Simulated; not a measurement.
# How long does CCSD(T) take for GaBO?

GaBO has 3 atoms, and is taken here as neutral and with spin multiplicity 1. A run at the CCSD(T)/def2-QZVPP level (203 basis functions) finished in 19 s, on 1 thread of an Arm Neoverse V2. Every run below took under a minute.

Neighbour distances: Ga–O 1.88 Å, B–O 1.27 Å. Single points, computed with an electronic-structure code.

| Method | Basis | Energy (hartree) | Correlation energy (hartree) | HOMO–LUMO gap (eV) | Dipole (D) | Wall time | Hardware | Notes |
| --- | --- | --- | --- | --- | --- | --- | --- | --- |
| PBE | cc-pVDZ (55 functions) | −2024.50454 | – | 1.85 | – | 0.66 s | 1 thread, AMD EPYC 7R13 (Zen 3) |  |
| r²SCAN | cc-pVDZ (55 functions) | −2024.84219 | – | – | 5.11 | 1.5 s | 1 thread, AMD EPYC 7R13 (Zen 3) | also forces |
| HF | cc-pVDZ (55 functions) | −2022.80427 | – | – | – | 1.1 s | 1 thread, AMD EPYC 7R13 (Zen 3) | unrestricted |
| B3LYP | cc-pVDZ (55 functions) | −2024.97405 | – | – | – | 0.90 s | 1 thread, AMD EPYC 7R13 (Zen 3) |  |
| HSE06 | cc-pVDZ (55 functions) | −2024.53781 | – | – | – | 1.0 s | 1 thread, AMD EPYC 7R13 (Zen 3) |  |
| ωB97M-V | cc-pVDZ (55 functions) | −2024.79699 | – | 7.75 | 5.13 | 3.5 s | 1 thread, AMD EPYC 7R13 (Zen 3) | also forces |
| B2PLYP | cc-pVDZ (55 functions) | −2024.41769 | – | – | – | 1.2 s | 1 thread, AMD EPYC 7R13 (Zen 3) | 16 frozen orbitals |
| RPA@PBE | cc-pVDZ (55 functions) | −2023.23613 | −0.46828 | – | – | 1.1 s | 1 thread, AMD EPYC 7R13 (Zen 3) | 16 frozen orbitals |
| CCSD(T) | cc-pVDZ (55 functions) | −2023.12211 | −0.31783 | – | – | 1.5 s | 1 thread, AMD EPYC 7R13 (Zen 3) | 16 frozen orbitals; also forces |
| CCSD(T) | def2-QZVPP (203 functions) | −2023.33004 | −0.41042 | – | – | 19 s | 1 thread, Arm Neoverse V2 | 16 frozen orbitals |
| BCCD(T) | cc-pVDZ (55 functions) | −2023.12236 | −0.31809 | – | – | 0.87 s | 1 thread, AMD EPYC 7R13 (Zen 3) | 16 frozen orbitals |
| CCSDT(Q) | cc-pVDZ (55 functions) | −2023.12373 | −0.31945 | – | – | 6.5 s | 1 thread, AMD EPYC 7R13 (Zen 3) | 16 frozen orbitals |
| CCSDTQ | cc-pVDZ (55 functions) | −2023.12364 | −0.31935 | – | – | 32 s | 1 × NVIDIA H100 + 2 threads, AMD EPYC 7R13 (Zen 3) | 16 frozen orbitals |

With matching settings and hardware, B2PLYP/cc-pVDZ took about 1.2 times as long as HSE06/cc-pVDZ, RPA@PBE/cc-pVDZ about 1.1 times and CCSDT(Q)/cc-pVDZ about 6.5 times. No ratio to HSE06/cc-pVDZ is drawn for the other higher levels, because of different hardware or settings or a very short run. CCSDTQ/cc-pVDZ lies 1.53 millihartree below CCSD(T)/cc-pVDZ.

The CCSD(T)/def2-QZVPP run was launched with `dft run in.yaml --threads 1 --pin off --events-out ev --progress --plain --max-ram 2393MiB`.

Each time is the wall time of a single run on a shared host, where other jobs can slow it. Other jobs may have used the GPU too. The times of the program are those of a development build of December 2026. Unless noted, its times include a search for a lower state from other starts. The results hold for the settings shown, and need not be converged.
